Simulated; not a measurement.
SiH5OF: results and run times by method

SiH5OF has 8 atoms, and is taken here as neutral and with spin multiplicity 1. A geometry optimisation at the B3LYP/cc-pVDZ level (71 basis functions) needed 23 s, on 1 thread of an Intel Xeon 6975P-C (Granite Rapids). Every run below took under a minute.

Neighbour distances at the start include: Si–F 1.62 Å, Si–O 1.67 Å, Si–H 1.48 to 1.49 Å, O–H 0.97 Å. No bond of normal length joins SiH3OF and H2, which come within 2.13 Å. Geometry optimisation, computed with an electronic-structure code. Settings: cc-pVDZ (71 functions). B3LYP took 23 s on 1 thread of an Intel Xeon 6975P-C (Granite Rapids). Result: energy −467.64951 hartree, dipole 1.96 D.

Neighbour distances at the start include: Si–F 1.62 Å, Si–O 1.66 Å, Si–H 1.49 to 1.50 Å, O–H 0.97 Å. No bond of normal length joins SiH3OF and H2, which come within 2.13 Å. Geometry optimisation, run with an electronic-structure code. Settings: def2-SVP (71 functions). PBE took 44 s on 1 thread of an Intel Xeon Platinum 8259CL (Cascade Lake). Result: energy −467.05695 hartree, dipole 1.90 D.

The B3LYP/cc-pVDZ run was launched with:
    dft run input.yaml --threads 1 --pin off --max-ram 2048MiB --backend cpu --events-out ev --progress --plain --runs-dir out

Each time is the wall time of a single run on a shared host, where other jobs can slow it. The program was a development build of December 2026, and later builds may differ in speed. Unless noted, its times include a search for a lower state from other starts. The results hold for the settings shown, and need not be converged.
